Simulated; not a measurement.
# GaBHS: results and run times by method

GaBHS has 4 atoms, and is taken here as neutral and with spin multiplicity 2. A run at the CCSDT(Q)/cc-pVDZ level (64 basis functions) finished in 5.6 min, on 1 thread of an Arm Neoverse N1.

Neighbour distances: Ga–S 2.01 Å, Ga–B 2.01 Å, B–H 1.19 Å. Single points, run with an electronic-structure code. Settings: cc-pVDZ (64 functions). Each run used 1 thread of an Arm Neoverse N1.

| Method | Energy (hartree) | Correlation energy (hartree) | Wall time | Notes |
| --- | --- | --- | --- | --- |
| LDA | −2343.69773 | – | 7.0 s | unrestricted |
| PBE | −2347.88943 | – | 14 s | unrestricted |
| r²SCAN | −2348.33972 | – | 30 s | unrestricted |
| HF | −2345.96230 | – | 13 s | unrestricted |
| B3LYP | −2348.46319 | – | 10 s | unrestricted |
| PBE0 | −2347.96499 | – | 12 s | unrestricted |
| ωB97M-V | −2348.25045 | – | 42 s | unrestricted |
| B2PLYP | −2347.80612 | – | 21 s | 20 frozen orbitals; unrestricted |
| MP2 | −2346.19558 | −0.23328 | 14 s | 20 frozen orbitals; unrestricted; also forces |
| RPA@PBE | −2346.35637 | −0.44068 | 24 s | 20 frozen orbitals; unrestricted |
| MRCISD+Q(9,9) | −2346.23828 | – | 73 s | frozen core; restricted open-shell |
| CCSD(T) | −2346.23991 | −0.27761 | 54 s | 20 frozen orbitals; unrestricted |
| CCSDT(Q) | −2346.24295 | −0.28064 | 5.6 min | 20 frozen orbitals; unrestricted |

No ratio to PBE is drawn for the higher levels, because of different settings or searches for a lower state. CCSDT(Q) lies 3.04 millihartree below CCSD(T).

The CCSDT(Q) run was launched with `dft run in.yaml --threads 1 --pin off --events-out ev --progress --plain --max-ram 2393MiB`.

Times are wall-clock times, each measured once on a shared host, where other jobs can slow it. The program was a development build of December 2026, and later builds may differ in speed. Unless noted, its times include a search for a lower state from other starts. Results belong to these settings; their convergence is not shown here.
